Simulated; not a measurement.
# SnSiH2O2 at 2 levels of theory: results, times and hardware

SnSiH2O2 (SMILES O=[Si](O)[SnH]) has 6 atoms, and is taken here as neutral and with spin multiplicity 1. A run at the r²SCAN-D4/def2-SVP level (82 basis functions) finished in 1.5 s, on 2 threads of an Intel Xeon Platinum 8259CL (Cascade Lake). Every run below took under ten seconds.

Neighbour distances: Sn–Si 2.59 Å, Si–O 1.52 to 1.68 Å, Sn–H 1.83 Å, O–H 0.96 Å. Single points, computed with an electronic-structure code. Each run used 2 threads of an Intel Xeon Platinum 8259CL (Cascade Lake).
- r²SCAN-D4 (def2-SVP, 82 functions; no search from other starts; core potential): 1.5 s; energy −655.23830 hartree, HOMO–LUMO gap 2.59 eV
- HF (STO-3G, 48 functions): 0.56 s; energy −6397.63782 hartree

No ratio is drawn from the two times, since the runs differ in settings.

The r²SCAN-D4/def2-SVP run was launched with `dft run input.yaml --threads 2 --pin off --max-ram 4350MiB --events-out events.jsonl --progress --plain --runs-dir runs`.

Times are wall-clock times, each measured once on a shared host, where other jobs can slow it. The times of the program are those of a development build of December 2026. Unless noted, its times include a search for a lower state from other starts. The results hold for the settings shown, and need not be converged.
